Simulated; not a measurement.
# What PBE and B3LYP cost for Be5O6

Be5O6 has 11 atoms, and is taken here with a charge of −1 and with spin multiplicity 2. A run at the B3LYP-D4/def2-TZVPD level (350 basis functions) needed 49 s, on 4 threads of an Arm Neoverse V2, building on an earlier run. Every run below took under a minute.

Neighbour distances: O–O 1.55 Å, Be–O 1.43 to 1.61 Å. Single points, computed with an electronic-structure code. Settings: def2-TZVPD (350 functions); unrestricted; no search from other starts. Hardware for each run: 4 threads of an Arm Neoverse V2.

| Method | Energy (hartree) | Wall time | Notes |
| --- | --- | --- | --- |
| PBE-D4 | −525.23736 | 15 s | started from an earlier run |
| B3LYP-D4 | −525.90161 | 49 s | started from an earlier run |
| PBE0-D4 | −525.22510 | 56 s |  |

No ratio to PBE-D4 is drawn for B3LYP-D4 or PBE0-D4, because of different settings or a start from an earlier run. The highest filled level lies above zero in at least one run, where the extra charge is then held only by the finite basis.

The B3LYP-D4 run was launched with `dft run in.yaml --threads 4 --pin off --events-out ev --progress --plain --max-ram 4787MiB`.

Times are wall-clock times, each measured once on a shared host, where other jobs can slow it. The times of the program are those of a development build of December 2026. The results hold for the settings shown, and need not be converged.
